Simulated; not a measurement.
# CHB3 at 2 levels of theory: results, times and hardware

CHB3 (SMILES [B+]1B2C=[B-]12) has 5 atoms, and is taken here as neutral and with spin multiplicity 3, which need not be its ground state. A run at the CCSD(T)/def2-TZVPP level (138 basis functions) finished in 41 s, on 1 thread of an Arm Neoverse V2. Every run below took under a minute.

Neighbour distances: B–C 1.46 Å, B–B 1.65 to 1.78 Å, C–H 1.08 Å. Single point, computed with an electronic-structure code. Settings: def2-TZVPP (138 functions); unrestricted. CCSD(T) (4 frozen orbitals) took 41 s on 1 thread of an Arm Neoverse V2. Result: energy −112.76647 hartree, correlation energy −0.43021 hartree.

Another geometry was used too. Neighbour distances: B–C 1.48 Å, B–B 1.54 to 1.77 Å, C–H 1.08 Å. Single point, computed with an electronic-structure code. Settings: def2-SVP (61 functions); unrestricted; no search from other starts. r²SCAN-D4 took 2.5 s on 1 thread of an Arm Neoverse V2. Result: energy −112.86177 hartree.

The CCSD(T)/def2-TZVPP run was launched with `dft run input.yaml --threads 1 --pin off --max-ram 2610MiB --events-out events.jsonl --progress --plain --runs-dir runs`.

Times are wall-clock times, each measured once on a host shared with other jobs, which makes it rough. The program was a development build of December 2026, and later builds may differ in speed. Unless noted, its times include a search for a lower state from other starts. Results belong to these settings; their convergence is not shown here.
